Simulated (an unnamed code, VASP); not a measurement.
# The cost of calculations on GaGe3

The system is a crystal of composition GaGe3. A relaxation of cell and atoms at the HSE06 level (4 atoms, 4×4×4 k mesh) finished in 94 s in the unnamed code, on one NVIDIA H100 GPU and 2 threads of an AMD EPYC 7R13 (Zen 3).

Starting cell: 4 atoms, space group Pm-3m, edges of 4.278 Å, angles of 90°, 19.58 Å³ per atom. Relaxations of cell and atoms, computed with the unnamed code. Settings: no spin polarisation.

| Method | Basis | k mesh | Relaxed volume (Å³/atom) | Gap (eV) | Wall time | Hardware | Notes |
| --- | --- | --- | --- | --- | --- | --- | --- |
| PBE | PAW, 420 eV | 12×12×12 | 19.44 | none | 22 s | 1 thread, Intel Xeon 6975P-C (Granite Rapids) | also fields on a grid |
| r²SCAN | PAW, 500 eV | 12×12×12 | 18.70 | none | 1.9 min | 1 thread, Arm Neoverse V2 |  |
| HSE06 | PAW, 420 eV | 4×4×4 | 18.78 | none | 94 s | 1 × NVIDIA H100 + 2 threads, AMD EPYC 7R13 (Zen 3) | also fields on a grid |
| PBE0 | PAW, 420 eV | 4×4×4 | 18.75 | none | 1.8 min | 1 × NVIDIA H100 + 2 threads, AMD EPYC 7R13 (Zen 3) |  |

No ratio to PBE is drawn for r²SCAN, HSE06 or PBE0, since the runs differ in hardware and settings.

The cell is the same as at the start above. Single points with fields on a grid, run with VASP 6.6.1. Settings: plane waves to 520 eV with PAW (Ga_d, Ge_d); no spin polarisation.

| Method | k mesh | Gap (eV) | Pressure (GPa) | Hardware |
| --- | --- | --- | --- | --- |
| LDA | 6×6×6 | none | −4.8 | 1 MPI rank, Intel Xeon Platinum 8259CL (Cascade Lake) |
| r²SCAN | 6×6×6 | none | −2.4 | 1 MPI rank, Intel Xeon Platinum 8259CL (Cascade Lake) |
| HSE06 | 4×4×4 | none | −2.5 | 4 MPI ranks, Intel Xeon Platinum 8488C (Sapphire Rapids) |

Each step of the HSE06 (VASP) run was launched with `mpirun -np 4 vasp_std > vasp.out`.

Each time is the wall time of a single run on a host shared with other jobs, which makes it rough. Other jobs may have used the GPU too. The times of the unnamed code are those of a development build of December 2026. Results belong to these settings; their convergence is not shown here.
